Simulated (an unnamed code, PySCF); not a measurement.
# CH3O3Re: results and run times by method

CH3O3Re (SMILES [CH3][Re](=[O])(=[O])=[O]) has 8 atoms, and is taken here as neutral and with spin multiplicity 3, which need not be its ground state. A run at the CCSD(T)/def2-SVP level (103 basis functions) needed 11 min in the unnamed code, on 1 thread of an Arm Neoverse V1.

Neighbour distances: Re–O 1.70 Å, Re–C 2.07 Å, C–H 1.09 Å. Single points, run with the unnamed code. Settings: def2-SVP (103 functions); unrestricted; core potential. Hardware for each run: 1 thread of an Arm Neoverse V1.

| Method | Energy (hartree) | Correlation energy (hartree) | Wall time | Notes |
| --- | --- | --- | --- | --- |
| SVWN5 | −341.56901 | – | 71 s |  |
| revPBE | −343.64574 | – | 3.0 min |  |
| HF | −341.39758 | – | 50 s |  |
| MP2 | −342.45425 | −1.05668 | 42 s | 4 frozen orbitals |
| CCSD(T) | −342.50208 | −1.10450 | 11 min | 4 frozen orbitals |

No ratio to SVWN5 is drawn for MP2 or CCSD(T), because of different settings or searches for a lower state. ⟨S²⟩ of the unrestricted determinant reaches 2.36, against 2.00 for a pure spin state. MP2 gives 96 % of the correlation energy of CCSD(T).

Another geometry was used too. Neighbour distances: Re–O 1.65 Å, Re–C 2.19 Å, C–H 1.09 Å. Single points, run with PySCF 2.14.0. Settings: def2-SVP (103 functions); unrestricted; core potential. Each run used 1 thread of an Arm Neoverse V2.

| Method | Energy (hartree) | Dipole (D) |
| --- | --- | --- |
| BLYP | −343.55014 | 0.87 |
| r²SCAN | −343.50564 | 1.02 |
| PBE0 | −343.27828 | 1.29 |

The CCSD(T) run was launched with `dft run job.yaml --threads 1 --pin off --max-ram 3480MiB --events-out events.jsonl --progress --plain --runs-dir runs`.

Times are wall-clock times, each measured once on a shared host, where other jobs can slow it. The unnamed code was a development build of December 2026, and later builds may differ in speed. Unless noted, its times include a search for a lower state from other starts. Results belong to these settings; their convergence is not shown here.
